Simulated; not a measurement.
# ZrPH4OClF2: results and run times by method

ZrPH4OClF2 has 10 atoms, and is taken here as neutral and with spin multiplicity 1. A geometry optimisation at the BHLYP-D4/def2-SVP level (129 basis functions) needed 25 s, on 4 threads of an AMD EPYC 9B45 (Zen 5).

Neighbour distances at the start include: Zr–Cl 2.48 Å, Zr–F 1.90 Å, Zr–O 1.88 Å, P–H 1.42 Å. No bond of normal length joins ZrHOClF2 and PH3, which come within 2.58 Å. Geometry optimisation, computed with an electronic-structure code. Settings: def2-SVP (129 functions); core potential. BHLYP-D4 took 25 s on 4 threads of an AMD EPYC 9B45 (Zen 5). Result: energy −1125.56280 hartree, dipole 3.08 D.

Neighbour distances at the start include: Zr–Cl 2.38 Å, Zr–F 1.89 to 1.90 Å, Zr–O 2.00 Å, P–H 1.41 to 1.42 Å. No bond of normal length joins ZrHOClF2 and PH3, which come within 2.22 Å. Geometry optimisation, run with an electronic-structure code. Settings: def2-SVP (129 functions); core potential. HF took 36 s on 2 threads of an Intel Xeon 6975P-C (Granite Rapids). Result: energy −1122.67713 hartree, dipole 2.99 D.

The BHLYP-D4 run was launched with `dft run input.yaml --threads 4 --pin off --max-ram 5120MiB --backend cpu --events-out ev --progress --plain --runs-dir out`.

Each time is the wall time of a single run on a shared host, where other jobs can slow it. The times of the program are those of a development build of December 2026. Unless noted, its times include a search for a lower state from other starts. Results belong to these settings; their convergence is not shown here.
